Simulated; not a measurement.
C2H4BrGaO2 at 11 levels of theory: results, times and hardware

C2H4BrGaO2 (SMILES C[C](=O)[Ga]([OH])[Br]) has 10 atoms, and is taken here as neutral and with spin multiplicity 1. A run at the CCSD(T)/def2-SVP level (140 basis functions) finished in 34 s, on 4 threads of an Arm Neoverse V1. Every run below took under a minute.

Neighbour distances include: Ga–Br 2.29 Å, Ga–O 1.78 Å, Ga–C 2.04 Å, C–O 1.20 Å. Single points, computed with an electronic-structure code. Hardware for each run: 4 threads of an Arm Neoverse V1.

Method        Basis                       Energy (hartree)  Correlation energy (hartree)  HOMO–LUMO gap (eV)  Dipole (D)  Wall time  Notes
BLYP-D4       def2-TZVPP (276 functions)  −4728.32167       –                             2.82                –           3.4 s
revPBE-D4     def2-TZVPP (276 functions)  −4727.85272       –                             2.82                –           3.3 s
B97M-V        def2-TZVPP (276 functions)  −4727.38210       –                             3.30                –           17 s
r²SCAN-D4     def2-TZVPP (276 functions)  −4728.11940       –                             3.16                2.68        8.0 s      also forces
CAM-B3LYP-D4  def2-TZVPP (276 functions)  −4728.41976       –                             7.45                –           7.5 s
HSE06-D4      def2-TZVPP (276 functions)  −4727.45372       –                             4.26                –           7.0 s
PBE0          def2-TZVPP (276 functions)  −4727.45304       –                             –                   –           5.5 s
B2PLYP        def2-TZVPP (276 functions)  −4727.34882       –                             –                   –           11 s       22 frozen orbitals
MP2           def2-TZVPP (276 functions)  −4724.93020       −1.29048                      –                   –           7.5 s      22 frozen orbitals
RPA@PBE       def2-TZVPP (276 functions)  −4725.51803       −1.97587                      –                   –           14 s       22 frozen orbitals
CCSD(T)       def2-SVP (140 functions)    −4723.92101       −1.12294                      –                   –           34 s       22 frozen orbitals

On like hardware and at like settings, B2PLYP/def2-TZVPP took about 3.3 times as long as BLYP-D4/def2-TZVPP, MP2/def2-TZVPP about 2.2 times and RPA@PBE/def2-TZVPP about 4.0 times. No ratio to BLYP-D4/def2-TZVPP is drawn for r²SCAN-D4/def2-TZVPP or CCSD(T)/def2-SVP, since the runs differ in settings.

The CCSD(T)/def2-SVP run was launched with:
    dft run in.yaml --threads 4 --pin off --events-out ev --progress --plain --max-ram 10444MiB

Each time is the wall time of a single run on a shared host, where other jobs can slow it. The times of the program are those of a development build of December 2026. Unless noted, its times include a search for a lower state from other starts. Results belong to these settings; their convergence is not shown here.
